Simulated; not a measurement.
# What r²SCAN and CCSD(T) cost for C3H4LiMg

C3H4LiMg (SMILES C[C]1[Li]2[MgH][C]21) has 9 atoms, and is taken here as neutral and with spin multiplicity 2. A run at the CCSD(T)/def2-SVP level (89 basis functions) finished in 41 s, on 2 threads of an Arm Neoverse N1.

Neighbour distances include: Mg–C 2.15 Å, Li–Mg 2.81 Å, C–C 1.24 to 1.46 Å, Li–C 2.05 to 2.37 Å. Single points, computed with an electronic-structure code. Settings: unrestricted. Hardware for each run: 2 threads of an Arm Neoverse N1.

| Method | Basis | Energy (hartree) | Correlation energy (hartree) | Dipole (D) | Wall time | Notes |
| --- | --- | --- | --- | --- | --- | --- |
| PBE0 | def2-TZVPD (199 functions) | −324.01890 | – | 6.48 | 20 s | also forces |
| MP2 | def2-TZVPP (200 functions) | −323.69207 | −0.71456 | – | 15 s | 4 frozen orbitals |
| CCSD(T) | def2-SVP (89 functions) | −323.25967 | −0.49107 | – | 41 s | 4 frozen orbitals |

No ratio to PBE0/def2-TZVPD is drawn for MP2/def2-TZVPP or CCSD(T)/def2-SVP, since the runs differ in settings.

Another geometry was used too. Neighbour distances include: Mg–C 2.21 Å, Li–Mg 2.59 Å, C–C 1.22 to 1.47 Å, Li–C 2.14 to 2.45 Å. Single point, computed with an electronic-structure code. Settings: def2-SVP (89 functions); unrestricted; no search from other starts. r²SCAN-D4 took 6.0 s on 2 threads of an Arm Neoverse N1. Result: energy −323.97565 hartree.

The CCSD(T)/def2-SVP run was launched with `dft run input.yaml --threads 2 --pin off --max-ram 4350MiB --events-out events.jsonl --progress --plain --runs-dir runs`.

Times are wall-clock times, each measured once on a shared host, where other jobs can slow it. The times of the program are those of a development build of December 2026. Unless noted, its times include a search for a lower state from other starts. The results hold for the settings shown, and need not be converged.
